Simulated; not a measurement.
# How long does r²SCAN take for BSnSiH3ClF?

BSnSiH3ClF has 8 atoms, and is taken here as neutral and with spin multiplicity 1. A run at the r²SCAN-D4/def2-SVP level (105 basis functions) needed 1.1 s, on 2 threads of an Intel Xeon 6975P-C (Granite Rapids).

Neighbour distances include: Sn–Si 2.87 Å, Sn–F 2.12 Å, Si–Cl 2.35 Å, B–Cl 1.99 Å. Single points, computed with an electronic-structure code. Each one ran with 2 threads of an Intel Xeon 6975P-C (Granite Rapids).

| Method | Basis | Energy (hartree) | HOMO–LUMO gap (eV) | Wall time | Notes |
| --- | --- | --- | --- | --- | --- |
| r²SCAN-D4 | def2-SVP (105 functions) | −1090.05874 | 1.13 | 1.1 s | no search from other starts; core potential |
| HF | STO-3G (58 functions) | −6827.48176 | – | 0.56 s |  |

No ratio is drawn from the two times, since the runs differ in settings.

The r²SCAN-D4/def2-SVP run was launched with `dft run input.yaml --threads 2 --pin off --max-ram 4350MiB --events-out events.jsonl --progress --plain --runs-dir runs`.

Times are wall-clock times, each measured once on a host shared with other jobs, which makes it rough. The times of the program are those of a development build of December 2026. Unless noted, its times include a search for a lower state from other starts. The results hold for the settings shown, and need not be converged.
